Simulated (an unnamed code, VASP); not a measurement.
# HfTi3O8: results and run times by method

The system is a crystal of composition HfTi3O8. A relaxation of cell and atoms at the r²SCAN+U level (12 atoms, 6×4×6 k mesh) took 3.7 min in the unnamed code, on 2 threads of a virtual AMD Turin (Zen 5).

Starting cell: 12 atoms, space group C222, edges of 5.439, 5.439 and 5.640 Å, angles of 90°, 118.8° and 90°, 12.18 Å³ per atom. Relaxation of cell and atoms, computed with the unnamed code. Settings: plane waves to 500 eV with PAW; a 6×4×6 k mesh; no spin polarisation. r²SCAN+U (U = 4 eV on Ti) took 3.7 min on 2 threads of a virtual AMD Turin (Zen 5). Result: relaxed volume 12.20 Å³/atom, gap 3.19 eV.

Another cell: 12 atoms, space group C222, edges of 5.466, 5.471 and 5.706 Å, angles of 90°, 118.6° and 90°, 12.48 Å³ per atom. Single point with forces, stress and fields on a grid, computed with VASP 6.6.1. Settings: plane waves to 600 eV with PAW (Hf_pv, O, Ti_sv); a 6×4×6 k mesh; no spin polarisation; PBE+U (U = 4 eV on Ti). Result: gap 2.77 eV, pressure 2.0 GPa, largest force 0.464 eV/Å.

The r²SCAN+U run was launched with `dft run input.yaml --threads 2 --pin off --max-ram 5120MiB --backend cpu --events-out ev --progress --plain --runs-dir out`.

Times are wall-clock times, each measured once on a host shared with other jobs, which makes it rough. The unnamed code was a development build of December 2026, and later builds may differ in speed. Gaps are read on the k mesh, which can miss the band edges. Results belong to these settings; their convergence is not shown here.
